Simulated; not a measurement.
# The cost of calculations on Ga12O17

The system is a supercell of composition Ga12O17 with a charge of +2 per cell. A run at the HSE06 level (29 atoms, 1×1×1 shifted k mesh) took 28 s, on 8 threads of an Arm Neoverse V1. Every run below took under a minute.

Cell: 29 atoms, edges of 9.250, 5.877 and 6.416 Å, angles of 103.3°, 103.9° and 90°, 11.34 Å³ per atom. Single points with forces, computed with an electronic-structure code. Settings: no spin polarisation. Each run used 8 threads of an Arm Neoverse V1.

| Method | Basis | k mesh | Gap (eV) | Largest force (eV/Å) | Wall time |
| --- | --- | --- | --- | --- | --- |
| LDA | PAW (an earlier set), 420 eV | 1×1×1 shifted | 3.52 | 0.383 | 3.4 s |
| PBE | PAW (an earlier set), 420 eV | 2×2×2 shifted | 2.98 | 0.045 | 7.0 s |
| r²SCAN | PAW (an earlier set), 500 eV | 1×1×1 shifted | 4.17 | 0.300 | 4.8 s |
| HSE06 | PAW (an earlier set), 420 eV | 1×1×1 shifted | 5.45 | 0.368 | 28 s |

At the same numerical settings on the same kind of machine, HSE06 took about 8.3 times as long as LDA. No ratio to LDA is drawn for r²SCAN, since the runs differ in settings. From LDA to HSE06 the gap goes from 3.52 to 5.45 eV. At one k point in this cell, the results of HSE06 may be off.

The HSE06 run was launched with `dft run input.yaml --threads 8 --pin off --max-ram 18841MiB --backend cpu --events-out ev --progress --plain --runs-dir out`.

Times are wall-clock times, each measured once on a shared host, where other jobs can slow it. The times of the program are those of a development build of December 2026. Gaps lie between the cell's highest filled and lowest empty level on the k mesh. The 1×1×1 mesh is coarse, and a denser one would cost more. Results belong to these settings; their convergence is not shown here.
